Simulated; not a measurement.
# Sn3Ge at 6 levels of theory: results, times and hardware

Sn3Ge has 4 atoms, and is taken here as neutral and with spin multiplicity 1. A run at the CCSD(T)/def2-SVP level (110 basis functions) finished in 9.5 s, on 4 threads of an AMD EPYC 9R45 (Zen 5), building on an earlier run.

Neighbour distances: Sn–Sn 2.85 to 2.96 Å, Sn–Ge 2.65 Å. Single points, run with an electronic-structure code. Settings: no search from other starts; core potential; started from an earlier run. Each run used 4 threads of an AMD EPYC 9R45 (Zen 5).

| Method | Basis | Energy (hartree) | Correlation energy (hartree) | HOMO–LUMO gap (eV) | Dipole (D) | Wall time | Notes |
| --- | --- | --- | --- | --- | --- | --- | --- |
| LDA | def2-TZVP (198 functions) | −2715.87815 | – | 0.93 | – | 0.70 s |  |
| PBE-D4 | def2-TZVP (198 functions) | −2719.71012 | – | 0.97 | 1.06 | 1.4 s | also forces |
| r²SCAN-D4 | def2-TZVP (198 functions) | −2720.23622 | – | 1.16 | – | 2.2 s |  |
| PBE0-D4 | def2-TZVP (198 functions) | −2719.76840 | – | 2.33 | – | 2.0 s |  |
| r²SCAN0-D4 | def2-TZVP (198 functions) | −2720.12605 | – | 2.43 | – | 2.9 s |  |
| CCSD(T) | def2-SVP (110 functions) | −2715.75408 | −0.55511 | – | – | 9.5 s | 21 frozen orbitals |

No ratio to PBE-D4/def2-TZVP is drawn for the higher levels, since the runs differ in settings.

The CCSD(T)/def2-SVP run was launched with `dft run in.yaml --threads 4 --pin off --events-out ev --progress --plain --max-ram 4787MiB`.

Each time is the wall time of a single run on a host shared with other jobs, which makes it rough. The times of the program are those of a development build of December 2026. The results hold for the settings shown, and need not be converged.
